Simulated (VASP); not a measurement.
# ZnS (P6_3mc) in VASP: settings compared, part 2 of 2

VASP 6.6.1.

## Step 3: Vibrations by perturbation theory, PBE

File INCAR:

```
PREC     = Accurate       # precision mode
ENCUT    = 520            # plane-wave cutoff, eV
EDIFF    = 1E-8           # SCF threshold, eV
ISMEAR   = 0              # smearing method
SIGMA    = 0.01           # smearing width, eV
LREAL    = False          # projectors in reciprocal space
LASPH    = True           # aspherical terms in the spheres
NELM     = 100            # most SCF steps
ALGO     = Normal         # electronic algorithm
ISIF     = 2              # what is computed and relaxed
LWAVE    = False          # write WAVECAR
LCHARG   = False          # write CHGCAR
GGA      = PE             # functional
IBRION   = 8              # ionic algorithm
NSW      = 1              # ionic steps
LEPSILON = True           # dielectric tensor by DFPT
```

File KPOINTS:

```
regular mesh
0
Gamma
  7 7 4
```

File POSCAR:

```
ZnS
1.0
    3.8110000000      0.0000000000      0.0000000000
   -1.9055000000      3.3004228138      0.0000000000
    0.0000000000      0.0000000000      6.2340000000
Zn S
2 2
Direct
    0.6666666667      0.3333333333      0.5000000000
    0.3333333333      0.6666666667      0.0000000000
    0.6666666667      0.3333333333      0.8850000000
    0.3333333333      0.6666666667      0.3850000000
```

Potentials or basis: VASP PAW PBE potentials, release 64 (Zn, S).

Command:

```console
$ cat potpaw_PBE.64/Zn/POTCAR potpaw_PBE.64/S/POTCAR > POTCAR
$ mpirun -np 1 vasp_std > vasp.out
```

OUTCAR:

```text
PREC = Accurate
   ENCUT = 520
   EDIFF = 1E-8
   ISMEAR = 0
   LREAL = False
   LASPH = True
   NELM = 100
   ISIF = 2
   GGA = PE
   IBRION = 8
   NSW = 1
   LEPSILON = True

 ion  position               nearest neighbor table
   1  0.667  0.333  0.500-   4 2.31   4 2.31   4 2.31   3 2.40
   2  0.333  0.667  0.000-   3 2.31   3 2.31   3 2.31   4 2.40
   3  0.667  0.333  0.885-   2 2.31   2 2.31   2 2.31   1 2.40
   4  0.333  0.667  0.385-   1 2.31   1 2.31   1 2.31   2 2.40

  LATTYP: Found a hexagonal cell.
 ALAT       =     3.8110000000
 C/A-ratio  =     1.6357911309

  Lattice vectors:

 A1 = (   3.8110000000,   0.0000000000,   0.0000000000)
 A2 = (  -1.9055000000,   3.3004228138,   0.0000000000)
 A3 = (   0.0000000000,   0.0000000000,   6.2340000000)

[... 932 lines left out ...]
  4X     6.615770    0.000000    0.000000    0.312821    0.000000    0.000000    0.558791    0.000000    0.000000   -7.487382    0.000000    0.000000
  4Y     0.000000    6.615770    0.000000    0.000000    0.312821   -0.000000    0.000000    0.558791    0.000000   -0.000000   -7.487382    0.000000
  4Z     0.000000   -0.000000    1.470472    0.000000   -0.000000    2.838905    0.000000    0.000000    3.505451   -0.000000    0.000000   -7.814828

 Eigenvectors and eigenvalues of the dynamical matrix
 ----------------------------------------------------

   1 f  =    9.336899 THz    58.665464 2PiTHz  311.445412 cm-1    38.614292 meV
             X         Y         Z           dx          dy          dz
      1.905500  1.100141  3.117000    -0.000000    0.000000   -0.087325
     -0.000000  2.200282  0.000000     0.000000   -0.000000    0.087325
      1.905500  1.100141  5.517090    -0.000000    0.000000    0.701694
     -0.000000  2.200282  2.400090     0.000000   -0.000000   -0.701694
[... 71 lines left out ...]
  12 f/i=    0.012438 THz     0.078153 2PiTHz    0.414901 cm-1     0.051441 meV
             X         Y         Z           dx          dy          dz
      1.905500  1.100141  3.117000    -0.557164    0.160348    0.000000
     -0.000000  2.200282  0.000000    -0.557164    0.160348    0.000000
      1.905500  1.100141  5.517090    -0.389002    0.111952    0.000000
     -0.000000  2.200282  2.400090    -0.389002    0.111952    0.000000

--------------------------------------------------------------------------------------------------------

 MACROSCOPIC STATIC DIELECTRIC TENSOR IONIC CONTRIBUTION
 ------------------------------------------------------
           2.570095     0.000000     0.000000
           0.000000     2.570095    -0.000000
           0.000000    -0.000000     4.526891
 ------------------------------------------------------

 ELASTIC MODULI CONTR FROM IONIC RELAXATION (kBar)
 Direction    XX          YY          ZZ          XY          YZ          ZX
 --------------------------------------------------------------------------------
 XX        -396.7935    126.6003    152.2802     -0.0000     -0.0000      0.0000
 YY         126.6003   -396.7935    152.2802      0.0000     -0.0000     -0.0000
 ZZ         152.2802    152.2802   -171.6496      0.0000     -0.0000      0.0000
 XY          -0.0000      0.0000      0.0000   -261.6969      0.0000     -0.0000
 YZ           0.0000      0.0000     -0.0000      0.0000    -73.3120     -0.0000
 ZX           0.0000     -0.0000      0.0000     -0.0000     -0.0000    -87.2991
 --------------------------------------------------------------------------------

 PIEZOELECTRIC TENSOR IONIC CONTR  for field in x, y, z        (C/m^2)
          XX          YY          ZZ          XY          YZ          ZX
  --------------------------------------------------------------------------------
  x     0.00000    -0.00000     0.00000     0.00000    -0.00000    -0.44571
  y    -0.00000     0.00000    -0.00000     0.00000    -0.40845    -0.00000
  z    -0.73586    -0.73586     0.82946    -0.00000     0.00000    -0.00000
```

OSZICAR:

```text
N       E                     dE             d eps       ncg     rms          rms(c)
DAV:   1     0.236224460839E+03    0.23622E+03   -0.17619E+04  1056   0.198E+03
DAV:   2     0.823748699762E+01   -0.22799E+03   -0.22343E+03  1104   0.380E+02
[... 239 lines left out ...]
RMM:   7    -0.124036657095E+00   -0.59271E-05   -0.22471E-06  2130   0.186E-03    0.897E-04
RMM:   8    -0.124036895934E+00   -0.23884E-06   -0.10762E-06  1924   0.985E-04    0.196E-04
RMM:   9    -0.124036850287E+00    0.45648E-07    0.17135E-07  2145   0.390E-04    0.808E-05
RMM:  10    -0.124037099255E+00   -0.24897E-06    0.16481E-07  2205   0.209E-04    0.395E-05
RMM:  11    -0.124037118537E+00   -0.19283E-07   -0.10362E-08  2205   0.145E-04    0.151E-05
RMM:  12    -0.124037111650E+00    0.68877E-08   -0.15879E-08  2147   0.135E-04    0.426E-06
 Linear response finished
```

Wall time 33 min (1 thread of AMD EPYC 7R13, shared host); peak memory 0.48 GiB.

Results:

* Electronic dielectric tensor (diagonal): 5.94
* Born charges (mean of the diagonal): Zn +1.99; S -1.99 e
* Highest phonon frequency at Γ, LO-TO splitting left out: 311 cm⁻¹

Phonon frequencies in cm⁻¹ (negative: imaginary):
| q point | frequencies |
| --- | --- |
| (0.000, 0.000, 0.000) | 0 0 0 71 71 178 233 296 296 301 301 311 |

Electronic dielectric tensor:
```
5.94 0.00 0.00
0.00 5.94 0.00
0.00 0.00 5.94
```

Born effective charge tensors (e):
atom 1, Zn
```
1.96 0.00 0.00
0.00 1.96 0.00
0.00 0.00 2.06
```
atom 2, Zn
```
1.96 0.00 0.00
0.00 1.96 0.00
0.00 0.00 2.06
```
atom 3, S
```
-1.96  0.00  0.00
 0.00 -1.96  0.00
 0.00  0.00 -2.06
```
atom 4, S
```
-1.96  0.00  0.00
 0.00 -1.96  0.00
 0.00  0.00 -2.06
```

Caveat: the cell stands under pressure or tension, which shifts response properties.

## Step 4: Elastic constants, PBE

File INCAR:

```
PREC = Accurate
ENCUT = 600
EDIFF = 1E-8
ISMEAR = -1
SIGMA = 0.05
LREAL = False
LASPH = True
NELM = 60
ALGO = Normal
ISIF = 3
LWAVE = False
LCHARG = False
GGA = PE
IBRION = 6
NFREE = 2
POTIM = 0.015
NSW = 1
```

File KPOINTS:

```
regular mesh
0
Gamma
  6 6 4
```

POSCAR is that of step 3.

Potentials or basis: VASP PAW PBE potentials, release 64 (Zn, S).

Command:

```console
$ cat potpaw_PBE.64/Zn/POTCAR potpaw_PBE.64/S/POTCAR > POTCAR
$ mpirun -np 1 vasp_std > vasp.out
```

OUTCAR:

```text
PREC = Accurate
   ENCUT = 600
   EDIFF = 1E-8
   ISMEAR = -1
   LREAL = False
   LASPH = True
   NELM = 60
   ISIF = 3
   GGA = PE
   IBRION = 6
   NFREE = 2
   POTIM = 0.015
   NSW = 1

 ion  position               nearest neighbor table
   1  0.667  0.333  0.500-   4 2.31   4 2.31   4 2.31   3 2.40
   2  0.333  0.667  0.000-   3 2.31   3 2.31   3 2.31   4 2.40
   3  0.667  0.333  0.885-   2 2.31   2 2.31   2 2.31   1 2.40
   4  0.333  0.667  0.385-   1 2.31   1 2.31   1 2.31   2 2.40

  LATTYP: Found a hexagonal cell.
 ALAT       =     3.8110000000
 C/A-ratio  =     1.6357911309

  Lattice vectors:

 A1 = (   3.8110000000,   0.0000000000,   0.0000000000)
 A2 = (  -1.9055000000,   3.3004228138,   0.0000000000)
 A3 = (   0.0000000000,   0.0000000000,   6.2340000000)

Analysis of symmetry for initial positions (statically):
[... 1037 lines left out ...]

 INTERNAL STRAIN TENSOR FOR ION    4 for displacements in x,y,z  (eV/Angst):
          X           Y           Z          XY          YZ          ZX
  --------------------------------------------------------------------------------
  x     0.00000     0.00000    -0.00000    -7.34588     0.00000     3.80834
  y    -7.34588     7.34588     0.00000     0.00000     3.80834    -0.00000
  z     3.78213     3.78213    -4.27043     0.00000     0.00000     0.00000

 Eigenvectors and eigenvalues of the dynamical matrix
 ----------------------------------------------------

   1 f  =    9.334653 THz    58.651354 2PiTHz  311.370505 cm-1    38.605005 meV
             X         Y         Z           dx          dy          dz
      1.905500  1.100141  3.117000    -0.000000    0.000000   -0.087559
     -0.000000  2.200282  0.000000     0.000000   -0.000000    0.087559
      1.905500  1.100141  5.517090    -0.000000    0.000000    0.701665
     -0.000000  2.200282  2.400090     0.000000   -0.000000   -0.701665
[... 71 lines left out ...]
  12 f/i=    0.017985 THz     0.113003 2PiTHz    0.599917 cm-1     0.074380 meV
             X         Y         Z           dx          dy          dz
      1.905500  1.100141  3.117000     0.000000    0.000000    0.578168
     -0.000000  2.200282  0.000000     0.000000    0.000000    0.578168
      1.905500  1.100141  5.517090     0.000000    0.000000    0.407089
     -0.000000  2.200282  2.400090     0.000000    0.000000    0.407089

--------------------------------------------------------------------------------------------------------

 ELASTIC MODULI CONTR FROM IONIC RELAXATION (kBar)
 Direction    XX          YY          ZZ          XY          YZ          ZX
 --------------------------------------------------------------------------------
 XX        -408.8143    140.0422    152.4253     -0.0000     -0.0000     -0.0000
 YY         140.0422   -408.8143    152.4253      0.0000      0.0000      0.0000
 ZZ         152.4253    152.4253   -172.8861      0.0000      0.0000     -0.0000
 XY          -0.0000      0.0000      0.0000   -274.4283      0.0000      0.0000
 YZ          -0.0000      0.0000      0.0000      0.0000    -85.5210      0.0000
 ZX          -0.0000      0.0000     -0.0000     -0.0000      0.0000    -85.5208
 --------------------------------------------------------------------------------

 TOTAL ELASTIC MODULI (kBar)
 Direction    XX          YY          ZZ          XY          YZ          ZX
 --------------------------------------------------------------------------------
 XX        1270.4736    622.7531    449.4687     -0.0000     -0.0000     -0.0000
 YY         622.7531   1270.4736    449.4687      0.0000      0.0000      0.0000
 ZZ         449.4687    449.4687   1302.4707      0.0000      0.0000     -0.0000
 XY          -0.0000      0.0000      0.0000    323.8603      0.0000      0.0000
 YZ          -0.0000      0.0000      0.0000      0.0000    278.3589      0.0000
 ZX          -0.0000      0.0000     -0.0000     -0.0000      0.0000    278.3591
 --------------------------------------------------------------------------------
```

stdout:

```text
POSCAR found type information on POSCAR ZnS
 POSCAR found :  2 types and       4 ions
 scaLAPACK will be used
 LDA part: xc-table for (Slater+PW92), standard interpolation
 POSCAR, INCAR and KPOINTS ok, starting setup
 FFT: planning ... GRIDC
 FFT: planning ... GRID_SOFT
 FFT: planning ... GRID
 WAVECAR not read
 entering main loop
 Found     4 degrees of freedom:
 Adding 6 more for cell shape distortion
 Finite differences POTIM= 0.01500 DOF=  10
 bond charge predicted
 Finite differences progress:
 bond charge predicted
 Finite differences progress:
 bond charge predicted
 Finite differences progress:
 bond charge predicted
 Finite differences progress:
 bond charge predicted
 Finite differences progress:
 bond charge predicted
 Finite differences progress:
 bond charge predicted
 Finite differences progress:
 bond charge predicted
 Finite differences progress:
 bond charge predicted
 Finite differences progress:
 bond charge predicted
 Finite differences progress:
 bond charge predicted
 Finite differences progress:
 bond charge predicted
 Finite differences progress:
 bond charge predicted
 Finite differences progress:
 bond charge predicted
 Finite differences progress:
 bond charge predicted
 Finite differences progress:
 bond charge predicted
 Finite differences progress:
 bond charge predicted
 Finite differences progress:
 bond charge predicted
 Finite differences progress:
 bond charge predicted
 Finite differences progress:
 bond charge predicted
 Finite differences progress:
```

Wall time 18 min (1 thread of Intel Xeon 6975P-C (Granite Rapids), shared host); peak memory 0.38 GiB.

Results:

| Item | Value |
| --- | --- |
| Voigt bulk modulus | 79 GPa |
| Highest phonon frequency at Γ, LO-TO splitting left out | 311 cm⁻¹ |

Phonon frequencies in cm⁻¹ (negative: imaginary):
| q point | frequencies |
| --- | --- |
| (0.000, 0.000, 0.000) | -1 0 0 75 75 180 234 296 296 301 301 311 |

Elastic tensor in Voigt notation (GPa, in the Cartesian axes of the cell as first typed):
```
130  65  47   0   0   0
 65 130  47   0   0   0
 47  47 131   0   0   0
  0   0   0  28   0   0
  0   0   0   0  28   0
  0   0   0   0   0  32
```

Clamped-ion elastic tensor (GPa):
```
171  51  32   0   0   0
 51 171  32   0   0   0
 32  32 149   0   0   0
  0   0   0  36   0   0
  0   0   0   0  36   0
  0   0   0   0   0  60
```

Pressure term: the pressures along x, y and z are 3.2, 3.2 and 1.1 GPa, from the first "in kB" line of OUTCAR. VASP's IBRION = 6 tables leave the pressure out of the nine constants of the upper-left block (C11, C12, …, C33). This is a convention, and it matters only for a stressed cell: the moduli and the test of stability need the slopes of stress against strain, which include it. So each of those nine had the mean of the pressures along its two axes added, and the others, such as C44, are unchanged. For a stress that isn't hydrostatic this is approximate, and the constants may still be off by about 2.1 GPa. That makes C11 130 GPa in place of 127, and the Voigt bulk modulus 79 GPa in place of 77. The table in the OUTCAR excerpt is as VASP printed it.

Caveat: the cell is under stress, which shifts elastic constants.
